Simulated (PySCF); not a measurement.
# CH7GeNO at 2 levels of theory: results, times and hardware

CH7GeNO (SMILES C[O][GeH2][NH2]) has 11 atoms, and is taken here as neutral and with spin multiplicity 1. An NMR calculation at the PBE0/pcSseg-1 level (127 basis functions) took 12 s in PySCF, on 1 thread of an Arm Neoverse V2. Every run below took under a minute.

Neighbour distances include: Ge–O 1.76 Å, Ge–N 1.80 Å, C–O 1.41 Å, Ge–H 1.51 to 1.52 Å. NMR calculations, run with PySCF 2.14.0 (with in-house routines). Settings: density fitting.

| Method | Basis | Mean C shielding (ppm) | Mean H shielding (ppm) | HOMO–LUMO gap (eV) | Wall time | Hardware | Notes |
| --- | --- | --- | --- | --- | --- | --- | --- |
| OPBE | def2-TZVPP (239 functions) | 134.4 | 28.49 | 5.79 | 25 s | 1 thread, AMD EPYC 9R45 (Zen 5) |  |
| PBE0 | pcSseg-1 (127 functions) | 130.4 | 28.58 | 7.98 | 12 s | 1 thread, Arm Neoverse V2 | also field gradients and fields on a grid |

No ratio is drawn from the two times, since the runs differ in hardware and settings.

Each time is the wall time of a single run on a shared host, where other jobs can slow it. The results hold for the settings shown, and need not be converged.
